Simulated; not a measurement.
# C7H8Si: results and run times by method

C7H8Si (SMILES C#CC1=CC=CC1[SiH3]) has 16 atoms, and is taken here as neutral and with spin multiplicity 1. A run at the CCSD(T)/def2-SVP level (156 basis functions) needed 31 s, on 4 threads of an Arm Neoverse V2. Every run below took under a minute.

Neighbour distances: Si–C 1.92 Å, C–C 1.22 to 1.49 Å, Si–H 1.49 Å, C–H 1.07 to 1.10 Å. Single points, run with an electronic-structure code. Each run used 4 threads of an Arm Neoverse V2.

| Method | Basis | Energy (hartree) | Correlation energy (hartree) | Wall time | Notes |
| --- | --- | --- | --- | --- | --- |
| MP2 | def2-TZVPP (371 functions) | −559.90144 | −1.22850 | 11 s | 12 frozen orbitals |
| CCSD(T) | def2-SVP (156 functions) | −559.39629 | −1.11970 | 31 s | 12 frozen orbitals |

No cost ratio is given, since the runs differ in settings.

Another geometry was used too. Neighbour distances: Si–C 1.93 Å, C–C 1.20 to 1.49 Å, Si–H 1.46 Å, C–H 1.05 to 1.09 Å. Single point, run with an electronic-structure code. Settings: def2-SVP (156 functions); no search from other starts. r²SCAN-D4 took 1.6 s on 4 threads of an Arm Neoverse V2. Result: energy −560.46965 hartree.

The CCSD(T)/def2-SVP run was launched with `dft run input.yaml --threads 4 --pin off --max-ram 7830MiB --events-out events.jsonl --progress --plain --runs-dir runs`.

Each time is the wall time of a single run on a host shared with other jobs, which makes it rough. The times of the program are those of a development build of December 2026. Unless noted, its times include a search for a lower state from other starts. The results hold for the settings shown, and need not be converged.
